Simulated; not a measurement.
What LDA and CCSD(T) cost for C2H6BNSe

C2H6BNSe has 11 atoms, and is taken here as neutral and with spin multiplicity 1. A run at the CCSD(T)/def2-TZVPP level (256 basis functions) finished in 3.4 min, on 4 threads of an Arm Neoverse V2.

Neighbour distances include: C–Se 1.81 Å, B–Se 2.36 Å, C–N 1.31 Å, B–C 1.53 to 1.58 Å. Single points, computed with an electronic-structure code. Hardware for each run: 4 threads of an Arm Neoverse V2.

Method     Basis                       Energy (hartree)  Correlation energy (hartree)  HOMO–LUMO gap (eV)  Dipole (D)  Wall time  Notes
LDA        def2-TZVPP (256 functions)  −2556.15378       –                             3.48                –           1.3 s
revPBE-D4  def2-TZVPP (256 functions)  −2560.83116       –                             3.56                –           2.1 s
B97M-V     def2-TZVPP (256 functions)  −2560.61039       –                             3.96                –           8.5 s
r²SCAN-D4  def2-TZVPP (256 functions)  −2560.94196       –                             3.90                4.25        4.8 s      also forces
HSE06-D4   def2-TZVPP (256 functions)  −2560.56625       –                             4.67                –           3.4 s
PBE0-D4    def2-TZVPP (256 functions)  −2560.57286       –                             5.44                –           3.0 s
ωB97X-V    def2-TZVPP (256 functions)  −2560.77231       –                             9.72                –           8.0 s
PBE-QIDH   def2-TZVPP (256 functions)  −2560.22065       –                             –                   –           6.0 s      13 frozen orbitals
MP2        def2-QZVPP (497 functions)  −2559.58175       −1.26422                      –                   –           24 s       13 frozen orbitals
RPA@PBE    def2-TZVPP (256 functions)  −2559.67795       −1.47698                      –                   –           6.5 s      13 frozen orbitals
CCSD(T)    def2-TZVPP (256 functions)  −2559.25593       −0.99277                      –                   –           3.4 min    13 frozen orbitals

On like hardware and at like settings, PBE-QIDH/def2-TZVPP took about 4.6 times as long as LDA/def2-TZVPP, RPA@PBE/def2-TZVPP about 5.0 times and CCSD(T)/def2-TZVPP about 160 times. No ratio to LDA/def2-TZVPP is drawn for r²SCAN-D4/def2-TZVPP or MP2/def2-QZVPP, since the runs differ in settings.

The CCSD(T)/def2-TZVPP run was launched with:
    dft run in.yaml --threads 4 --pin off --events-out ev --progress --plain --max-ram 10444MiB

Each time is the wall time of a single run on a host shared with other jobs, which makes it rough. The times of the program are those of a development build of December 2026. Unless noted, its times include a search for a lower state from other starts. Results belong to these settings; their convergence is not shown here.
